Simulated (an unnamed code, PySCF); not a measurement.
# Timings for C2H5O: r²SCAN, PBE0 and more

C2H5O has 8 atoms, and is taken here with a charge of −1 and with spin multiplicity 3, which need not be its ground state. A run at the PBE0-D3(BJ)/ma-def2-TZVP level (135 basis functions) finished in 5.6 s in PySCF, on 1 thread of an Arm Neoverse V1.

Neighbour distances: C–O 1.35 Å, C–C 1.52 Å, C–H 1.10 to 1.12 Å. Single points, computed with PySCF 2.14.0 (with in-house routines). Settings: ma-def2-TZVP (135 functions); unrestricted; density fitting. Each run used 1 thread of an Arm Neoverse V1.
- CAM-B3LYP-D3(BJ): 7.5 s; energy −154.32712 hartree
- PBE0-D3(BJ): 5.6 s; energy −154.22322 hartree

The highest filled level lies above zero in at least one run, where the extra charge is then held only by the finite basis.

Another geometry was used too. Neighbour distances: C–O 1.29 Å, C–C 1.58 Å, C–H 1.09 to 1.16 Å. Single point, computed with the unnamed code. Settings: def2-SVPD (103 functions); unrestricted; no search from other starts. r²SCAN-D4 result: energy −154.09806 hartree.

The r²SCAN-D4/def2-SVPD run was launched with `dft run input.yaml --threads 2 --pin off --max-ram 4350MiB --events-out events.jsonl --progress --plain --runs-dir runs`.

Each time is the wall time of a single run on a host shared with other jobs, which makes it rough. Results belong to these settings; their convergence is not shown here.
